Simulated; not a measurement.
# How long does CCSD(T) take for C2LiO?

C2LiO has 4 atoms, and is taken here as neutral and with spin multiplicity 2. A run at the CCSD(T)/def2-TZVPP level (112 basis functions) needed 60 s, on 1 thread of an AMD EPYC (Zen 3). Every run below took under five minutes.

Neighbour distances: C–O 1.18 Å, C–C 1.29 Å, Li–C 1.87 Å. Single points, run with an electronic-structure code. Settings: def2-TZVPP (112 functions); unrestricted. Hardware for each run: 2 threads of an Intel Xeon Platinum 8375C (Ice Lake).
- PBE-D4: 11 s; energy −158.74225 hartree
- r²SCAN-D4: 33 s; energy −158.85209 hartree
- B3LYP-D4: 32 s; energy −158.94669 hartree
- PBE0-D4: 11 s; energy −158.74098 hartree

No ratio to PBE-D4 is drawn for r²SCAN-D4, B3LYP-D4 or PBE0-D4, because of searches for a lower state.

Another geometry was used too. Neighbour distances: C–O 1.19 Å, C–C 1.29 Å, Li–C 1.86 Å. Single point, computed with an electronic-structure code. Settings: def2-TZVPP (112 functions); unrestricted. CCSD(T) (3 frozen orbitals) took 60 s on 1 thread of an AMD EPYC (Zen 3). Result: energy −158.61505 hartree, correlation energy −0.57296 hartree.

The CCSD(T) run was launched with `dft run input.yaml --threads 1 --pin off --max-ram 2610MiB --events-out events.jsonl --progress --plain --runs-dir runs`.

Each time is the wall time of a single run on a host shared with other jobs, which makes it rough. The program was a development build of December 2026, and later builds may differ in speed. Unless noted, its times include a search for a lower state from other starts. The results hold for the settings shown, and need not be converged.
